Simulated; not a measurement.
# Timings for BSi11O24: PBE, HSE06 and more

The system is a supercell of composition BSi11O24 with a charge of −1 per cell. A run at the HSE06 level (36 atoms, 1×1×1 shifted k mesh) took 11 s, on 8 threads of an Intel Xeon 6975P-C (Granite Rapids), building on an earlier run. Every run below took under a minute.

Cell: 36 atoms, edges of 7.454, 7.454 and 10.042 Å, angles of 70.3°, 70.3° and 71.4°, 13.36 Å³ per atom. Single points with forces, run with an electronic-structure code. Settings: a 1×1×1 shifted k mesh; no spin polarisation. Each run used 8 threads of an Intel Xeon 6975P-C (Granite Rapids).

| Method | Basis | Gap (eV) | Largest force (eV/Å) | Wall time | Notes |
| --- | --- | --- | --- | --- | --- |
| LDA | PAW (an earlier set), 420 eV | 5.15 | 0.351 | 1.4 s |  |
| PBE | PAW (an earlier set), 550 eV | 5.38 | 0.022 | 1.9 s |  |
| r²SCAN | PAW (an earlier set), 500 eV | 5.97 | 0.317 | 2.4 s |  |
| HSE06 | PAW (an earlier set), 420 eV | 7.18 | 0.358 | 11 s | started from an earlier run; also populations and analysis of states |

No ratio to PBE is drawn for r²SCAN or HSE06, since the runs differ in settings. The gap is 2.03 eV wider with HSE06 than with LDA.

The HSE06 run was launched with `dft run input.yaml --threads 8 --pin off --max-ram 18841MiB --backend cpu --events-out ev --progress --plain --runs-dir out`.

Each time is the wall time of a single run on a shared host, where other jobs can slow it. The program was a development build of December 2026, and later builds may differ in speed. Gaps lie between the cell's highest filled and lowest empty level on the k mesh. The 1×1×1 mesh is coarse, and a denser one would cost more. Results belong to these settings; their convergence is not shown here.
